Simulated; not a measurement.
# C3H9BSi at 2 levels of theory: results, times and hardware

C3H9BSi has 14 atoms, and is taken here with a charge of +1 and with spin multiplicity 2. A run at the RPA@PBE/def2-TZVPD level (272 basis functions) needed 38 s, on 4 threads of an Arm Neoverse V1.

Neighbour distances include: Si–C 1.86 to 1.89 Å, C–C 1.33 Å, B–C 1.53 Å, Si–H 1.49 Å. Single point with forces, run with an electronic-structure code. Settings: def2-SVP (119 functions); unrestricted. SVWN5 took 4.9 s on 4 threads of an Arm Neoverse V1. Result: energy −430.87932 hartree.

Another geometry was used too. Neighbour distances include: Si–C 1.69 to 2.15 Å, C–C 1.34 Å, B–C 1.76 Å, Si–H 1.49 to 1.77 Å. The geometry need not be a minimum. Single point, computed with an electronic-structure code. Settings: def2-TZVPD (272 functions); unrestricted. RPA@PBE (9 frozen orbitals) took 38 s on 4 threads of an Arm Neoverse V1. Result: energy −433.17091 hartree, correlation energy −1.25110 hartree.

The RPA@PBE/def2-TZVPD run was launched with `dft run in.yaml --threads 4 --pin off --events-out ev --progress --plain --max-ram 10444MiB`.

Times are wall-clock times, each measured once on a host shared with other jobs, which makes it rough. The program was a development build of December 2026, and later builds may differ in speed. Unless noted, its times include a search for a lower state from other starts. Results belong to these settings; their convergence is not shown here.
